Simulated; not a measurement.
Timings for C2H3Al2F: HF and r²SCAN

C2H3Al2F (SMILES C#[C][AlH][AlH][F]) has 8 atoms, and is taken here as neutral and with spin multiplicity 1. A run at the r²SCAN-D4/def2-SVP level (93 basis functions) took 4.2 s, on 2 threads of an AMD EPYC (Zen 3). Every run below took under ten seconds.

Neighbour distances include: Al–Al 2.50 Å, Al–F 1.66 Å, Al–C 1.96 Å, C–C 1.22 Å. Single points, computed with an electronic-structure code. Each one ran with 2 threads of an AMD EPYC (Zen 3).

Method     Basis                    Energy (hartree)  Wall time  Notes
r²SCAN-D4  def2-SVP (93 functions)  −662.24629        4.2 s      no search from other starts
HF         STO-3G (36 functions)    −652.51540        0.76 s

No ratio is drawn from the two times, since the runs differ in settings.

The r²SCAN-D4/def2-SVP run was launched with:
    dft run input.yaml --threads 2 --pin off --max-ram 4350MiB --events-out events.jsonl --progress --plain --runs-dir runs

Times are wall-clock times, each measured once on a host shared with other jobs, which makes it rough. The times of the program are those of a development build of December 2026. Unless noted, its times include a search for a lower state from other starts. The results hold for the settings shown, and need not be converged.
